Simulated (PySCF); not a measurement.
# C6H10N2 at 2 levels of theory: results, times and hardware

C6H10N2 (SMILES CC(=CC#N)N(C)C) has 18 atoms, and is taken here as neutral and with spin multiplicity 1. An NMR calculation at the BHandHLYP/pcSseg-1 level (186 basis functions) took 50 s in PySCF, on 1 thread of an Intel Xeon Platinum 8259CL (Cascade Lake). Every run below took under five minutes.

Neighbour distances: C–N 1.15 to 1.44 Å, C–C 1.36 to 1.50 Å, C–H 1.08 to 1.10 Å. NMR calculation, run with PySCF 2.14.0 (with in-house routines). Settings: pcSseg-1 (186 functions); density fitting. BHandHLYP took 50 s on 1 thread of an Intel Xeon Platinum 8259CL (Cascade Lake). Result: mean C shielding 108.4 ppm, mean H shielding 29.14 ppm, HOMO–LUMO gap 7.88 eV.

Neighbour distances: C–N 1.15 to 1.44 Å, C–C 1.36 to 1.50 Å, C–H 1.08 to 1.10 Å. NMR calculation, computed with PySCF 2.14.0 (with in-house routines). Settings: pcSseg-1 (186 functions); density fitting. BP86 took 59 s on 1 thread of an Arm Neoverse N1. Result: mean C shielding 106.1 ppm, mean H shielding 28.78 ppm, HOMO–LUMO gap 3.79 eV.

Times are wall-clock times, each measured once on a host shared with other jobs, which makes it rough. The results hold for the settings shown, and need not be converged.
